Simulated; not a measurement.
# What PBE and CCSD(T) cost for LiSiH2O

LiSiH2O has 5 atoms, and is taken here as neutral and with spin multiplicity 2. A run at the CCSD(T)/def2-TZVPP level (120 basis functions) finished in 19 s, on 2 threads of an Arm Neoverse V2.

Neighbour distances include: Si–O 1.83 Å, Li–Si 2.49 Å, Li–O 1.74 Å, Si–H 1.60 Å. Single points, run with an electronic-structure code. Settings: def2-TZVPP (120 functions); unrestricted. Each one ran with 2 threads of an Arm Neoverse V2.
- PBE-D4: 1.9 s; energy −373.23781 hartree
- r²SCAN-D4: 4.3 s; energy −373.41896 hartree
- B3LYP-D4: 2.2 s; energy −373.52410 hartree
- PBE0-D4: 2.1 s; energy −373.26679 hartree
- ωB97M-V: 8.0 s; energy −373.43322 hartree
- CCSD(T) (6 frozen orbitals): 19 s; energy −372.89430 hartree, correlation energy −0.42984 hartree

No ratio to PBE-D4 is drawn for the higher levels, because of different settings or searches for a lower state.

The CCSD(T) run was launched with `dft run in.yaml --threads 2 --pin off --events-out ev --progress --plain --max-ram 4352MiB`.

Each time is the wall time of a single run on a host shared with other jobs, which makes it rough. The program was a development build of December 2026, and later builds may differ in speed. Unless noted, its times include a search for a lower state from other starts. The results hold for the settings shown, and need not be converged.
